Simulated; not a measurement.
# Timings for C2H2AlN: HF and r²SCAN

C2H2AlN (SMILES N=C=[C-][AlH+]) has 6 atoms, and is taken here as neutral and with spin multiplicity 1. A run at the r²SCAN-D4/def2-SVP level (70 basis functions) finished in 0.97 s, on 2 threads of an Arm Neoverse V1. Every run below took under ten seconds.

Neighbour distances include: Al–C 1.86 Å, C–N 1.22 Å, C–C 1.30 Å, Al–H 1.59 Å. Single points, computed with an electronic-structure code. Hardware for each run: 2 threads of an Arm Neoverse V1.

| Method | Basis | Energy (hartree) | Wall time | Notes |
| --- | --- | --- | --- | --- |
| r²SCAN-D4 | def2-SVP (70 functions) | −374.18914 | 0.97 s | no search from other starts |
| HF | STO-3G (26 functions) | −368.49286 | 0.10 s |  |

No ratio is drawn from the two times, since the runs differ in settings.

The r²SCAN-D4/def2-SVP run was launched with `dft run input.yaml --threads 2 --pin off --max-ram 4350MiB --events-out events.jsonl --progress --plain --runs-dir runs`.

Each time is the wall time of a single run on a shared host, where other jobs can slow it. The program was a development build of December 2026, and later builds may differ in speed. Unless noted, its times include a search for a lower state from other starts. Results belong to these settings; their convergence is not shown here.
